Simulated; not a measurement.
# The cost of calculations on BN2

BN2 has 3 atoms, and is taken here with a charge of −1 and with spin multiplicity 5, which need not be its ground state. A run at the CCSD(T)/def2-TZVPPD level (111 basis functions) needed 2.7 s, on 4 threads of an Arm Neoverse V2, building on an earlier run.

Neighbour distances: N–N 1.28 Å, B–N 1.56 Å. Single points, computed with an electronic-structure code. Settings: unrestricted. Hardware for each run: 4 threads of an Arm Neoverse V2.

| Method | Basis | Energy (hartree) | Correlation energy (hartree) | Wall time | Notes |
| --- | --- | --- | --- | --- | --- |
| BLYP-D4 | def2-TZVPD (111 functions) | −134.15484 | – | 0.75 s | no search from other starts; started from an earlier run |
| PBE-D4 | def2-TZVPD (111 functions) | −134.02817 | – | 0.60 s | no search from other starts; started from an earlier run |
| r²SCAN-D4 | def2-TZVPD (111 functions) | −134.11861 | – | 1.2 s | no search from other starts; started from an earlier run |
| HF | STO-3G (15 functions) | −131.48222 | – | 0.05 s | no search from other starts |
| PBE0-D4 | def2-TZVPD (111 functions) | −134.02580 | – | 0.80 s | started from an earlier run |
| r²SCAN0-D4 | def2-TZVPD (111 functions) | −134.09681 | – | 1.3 s | no search from other starts; started from an earlier run |
| ωB97M-V | def2-TZVPD (111 functions) | −134.13390 | – | 1.8 s | no search from other starts; started from an earlier run |
| PBE-QIDH | def2-TZVPD (111 functions) | −133.99281 | – | 0.90 s | 3 frozen orbitals; no search from other starts; started from an earlier run |
| MP2 | def2-TZVPD (111 functions) | −133.86531 | −0.43117 | 0.35 s | 3 frozen orbitals; no search from other starts; started from an earlier run |
| RPA@PBE | def2-TZVPD (111 functions) | −134.10736 | −0.70372 | 0.85 s | 3 frozen orbitals; no search from other starts; started from an earlier run |
| CCSD(T) | def2-TZVPPD (111 functions) | −133.89822 | −0.46408 | 2.7 s | 3 frozen orbitals; no search from other starts; started from an earlier run |

No ratio to PBE-D4/def2-TZVPD is drawn for the higher levels, because of different settings or a start from an earlier run. The highest filled level lies above zero in at least one run, where the extra charge is then held only by the finite basis.

The CCSD(T)/def2-TZVPPD run was launched with `dft run in.yaml --threads 4 --pin off --events-out ev --progress --plain --max-ram 3916MiB`.

Times are wall-clock times, each measured once on a shared host, where other jobs can slow it. The times of the program are those of a development build of December 2026. Unless noted, its times include a search for a lower state from other starts. Results belong to these settings; their convergence is not shown here.
